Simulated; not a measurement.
# Cs7 at 8 levels of theory: results, times and hardware

Cs7 has 7 atoms, and is taken here with a charge of −1 and with spin multiplicity 1. A run at the RPA@PBE/def2-TZVPD level (224 basis functions) took 21 s, on 4 threads of an Arm Neoverse V1, building on an earlier run. Every run below took under a minute.

Neighbour distances: Cs–Cs 4.99 to 6.03 Å. Single points, run with an electronic-structure code. Settings: def2-TZVPD (224 functions); no search from other starts; core potential; started from an earlier run. Each one ran with 4 threads of an Arm Neoverse V1.

| Method | Energy (hartree) | Correlation energy (hartree) | HOMO–LUMO gap (eV) | Wall time | Notes |
| --- | --- | --- | --- | --- | --- |
| PBE | −141.15929 | – | 0.29 | 12 s | also forces |
| revPBE | −141.32573 | – | 0.29 | 11 s |  |
| r²SCAN | −141.14522 | – | 0.33 | 24 s |  |
| B3LYP | −141.14931 | – | 0.70 | 16 s |  |
| BHLYP | −140.66595 | – | 1.35 | 16 s |  |
| PBE0 | −141.09754 | – | 0.82 | 14 s |  |
| MP2 | −139.83038 | −0.83466 | – | 6.5 s | no frozen orbitals |
| RPA@PBE | −140.26839 | −1.30549 | – | 21 s | no frozen orbitals |

No ratio to PBE is drawn for the higher levels, since the runs differ in settings.

The RPA@PBE run was launched with `dft run in.yaml --threads 4 --pin off --events-out ev --progress --plain --max-ram 4787MiB`.

Each time is the wall time of a single run on a host shared with other jobs, which makes it rough. The program was a development build of December 2026, and later builds may differ in speed. The results hold for the settings shown, and need not be converged.
